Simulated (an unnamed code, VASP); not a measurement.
# Al32CN32 at 2 levels of theory: results, times and hardware

The system is a supercell of composition Al32CN32 with a charge of −1 per cell. A run at the HSE06 level (65 atoms, 1×1×1 shifted k mesh) needed 14 s in the unnamed code, on one NVIDIA GB200 GPU and 8 threads of an Arm Neoverse V2.

Cell: 65 atoms, edges of 8.755 Å, angles of 90°, 10.33 Å³ per atom. Single point with forces, populations and analysis of states, computed with the unnamed code. Settings: plane waves to 420 eV with PAW; a 1×1×1 shifted k mesh; spin-polarised; symmetry off; total moment held. HSE06 took 14 s on one NVIDIA GB200 GPU and 8 threads of an Arm Neoverse V2. Result: gap 2.17 eV, largest force 0.316 eV/Å, net moment 1.00 μB.

The cell is the same as above. Single point with forces, stress and populations, run with VASP 6.6.1. Settings: plane waves to 520 eV with PAW (Al, C, N); a 1×1×1 shifted k mesh; spin-polarised; symmetry off; total moment held; PBEsol with 1 MPI rank on an Intel Xeon Platinum 8259CL (Cascade Lake). Result: largest force 0.114 eV/Å, net moment 1.00 μB.

The HSE06 run was launched with `dft run in.yaml --threads 8 --pin off --max-ram 118750MiB --runs-dir r --events-out ev --progress --plain --backend cuda --devices 0, --max-vram 170GiB`.

Times are wall-clock times, each measured once on a shared host, where other jobs can slow it. Other jobs may have used the GPU too. The unnamed code was a development build of December 2026, and later builds may differ in speed. With spin, its times can include a search for a lower state. Gaps lie between the cell's highest filled and lowest empty level on the k mesh. The 1×1×1 mesh is coarse, and a denser one would cost more. The results hold for the settings shown, and need not be converged.
